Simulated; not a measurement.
# CHS2: results and run times by method

CHS2 has 4 atoms, and is taken here with a charge of +1 and with spin multiplicity 1. A run at the CCSD(T)/def2-TZVPP level (129 basis functions) finished in 13 s, on 2 threads of an Intel Xeon Platinum 8259CL (Cascade Lake).

Neighbour distances: S–S 2.06 Å, C–S 1.61 Å, S–H 1.35 Å. Single points, computed with an electronic-structure code. Settings: def2-TZVPP (129 functions). Each one ran with 2 threads of an Intel Xeon Platinum 8259CL (Cascade Lake).
- PBE-D4: 3.4 s; energy −834.27114 hartree
- r²SCAN-D4: 7.0 s; energy −834.57067 hartree
- B3LYP-D4: 2.5 s; energy −834.68901 hartree
- PBE0-D4: 2.5 s; energy −834.32254 hartree, HOMO–LUMO gap 3.00 eV
- ωB97M-V: 5.5 s; energy −834.59706 hartree
- CCSD(T) (11 frozen orbitals): 13 s; energy −833.62508 hartree, correlation energy −0.52930 hartree

At the same numerical settings on the same kind of machine, r²SCAN-D4 took about 2.1 times as long as PBE-D4, ωB97M-V about 1.6 times and CCSD(T) about 3.7 times.

The CCSD(T) run was launched with `dft run in.yaml --threads 2 --pin off --events-out ev --progress --plain --max-ram 4352MiB`.

Times are wall-clock times, each measured once on a host shared with other jobs, which makes it rough. The times of the program are those of a development build of December 2026. Unless noted, its times include a search for a lower state from other starts. Results belong to these settings; their convergence is not shown here.
